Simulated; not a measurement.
# How long does CCSD(T) take for Ge2SiNH9?

Ge2SiNH9 (SMILES N[SiH]([GeH3])[GeH3]) has 13 atoms, and is taken here as neutral and with spin multiplicity 1. A run at the CCSD(T)/def2-SVP level (141 basis functions) took 12 s, on 4 threads of an Intel Xeon Platinum 8375C (Ice Lake). Every run below took under a minute.

Neighbour distances include: Ge–Si 2.38 Å, Si–N 1.74 Å, Ge–H 1.54 Å, Si–H 1.51 Å. Single points, run with an electronic-structure code. Hardware for each run: 4 threads of an Intel Xeon Platinum 8375C (Ice Lake).
- MP2 (def2-TZVPP, 295 functions; 24 frozen orbitals): 5.1 s; energy −4500.28673 hartree, correlation energy −0.87298 hartree
- CCSD(T) (def2-SVP, 141 functions; 24 frozen orbitals): 12 s; energy −4499.52610 hartree, correlation energy −0.81535 hartree

No cost ratio is given, since the runs differ in settings.

Another geometry was used too. Neighbour distances include: Ge–Si 2.34 to 2.35 Å, Si–N 1.72 Å, Ge–H 1.50 Å, Si–H 1.47 Å. Single point, run with an electronic-structure code. Settings: def2-SVP (141 functions); no search from other starts. r²SCAN-D4 took 3.9 s on 2 threads of an Arm Neoverse V2. Result: energy −4502.94694 hartree, HOMO–LUMO gap 5.24 eV.

The CCSD(T)/def2-SVP run was launched with `dft run input.yaml --threads 4 --pin off --max-ram 7830MiB --events-out events.jsonl --progress --plain --runs-dir runs`.

Times are wall-clock times, each measured once on a shared host, where other jobs can slow it. The program was a development build of December 2026, and later builds may differ in speed. Unless noted, its times include a search for a lower state from other starts. Results belong to these settings; their convergence is not shown here.
